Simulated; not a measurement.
# What PBE and PBE0 cost for Na5H5

Na5H5 has 10 atoms, and is taken here with a charge of −1 and with spin multiplicity 2. A run at the PBE0-D4/def2-TZVPD level (220 basis functions) finished in 31 s, on 4 threads of an Arm Neoverse V1, building on an earlier run. Every run below took under a minute.

Neighbour distances: Na–Na 3.76 Å, Na–H 2.02 to 2.03 Å. Single points, run with an electronic-structure code. Settings: def2-TZVPD (220 functions); unrestricted; no search from other starts; started from an earlier run. Hardware for each run: 4 threads of an Arm Neoverse V1.

| Method | Energy (hartree) | Wall time |
| --- | --- | --- |
| PBE-D4 | −813.86633 | 21 s |
| r²SCAN-D4 | −814.29575 | 40 s |
| PBE0-D4 | −813.94130 | 31 s |

No ratio to PBE-D4 is drawn for r²SCAN-D4 or PBE0-D4, because of a start from an earlier run. The highest filled level lies above zero in at least one run, where the extra charge is then held only by the finite basis.

The PBE0-D4 run was launched with `dft run in.yaml --threads 4 --pin off --events-out ev --progress --plain --max-ram 3916MiB`.

Times are wall-clock times, each measured once on a host shared with other jobs, which makes it rough. The program was a development build of December 2026, and later builds may differ in speed. The results hold for the settings shown, and need not be converged.
